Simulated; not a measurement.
# Timings for C3H5FGeN2: HF and r²SCAN

C3H5FGeN2 (SMILES Fc1cn[nH][c]1[GeH3]) has 12 atoms, and is taken here as neutral and with spin multiplicity 1. A run at the r²SCAN-D4/def2-SVP level (141 basis functions) finished in 9.4 s, on 2 threads of an Intel Xeon at 2.5 GHz (Skylake/Cascade Lake). Every run below took under ten seconds.

Neighbour distances include: Ge–C 1.93 Å, C–F 1.34 Å, N–N 1.32 Å, C–N 1.32 to 1.35 Å. Single points, run with an electronic-structure code. Each run used 2 threads of an Intel Xeon at 2.5 GHz (Skylake/Cascade Lake).
- r²SCAN-D4 (def2-SVP, 141 functions; no search from other starts): 9.4 s; energy −2402.95624 hartree, HOMO–LUMO gap 5.34 eV
- HF (STO-3G, 53 functions): 2.3 s; energy −2372.38297 hartree

No cost ratio is given, since the runs differ in settings.

The r²SCAN-D4/def2-SVP run was launched with `dft run input.yaml --threads 2 --pin off --max-ram 5220MiB --events-out events.jsonl --progress --plain --runs-dir runs`.

Times are wall-clock times, each measured once on a shared host, where other jobs can slow it. The program was a development build of December 2026, and later builds may differ in speed. Unless noted, its times include a search for a lower state from other starts. Results belong to these settings; their convergence is not shown here.
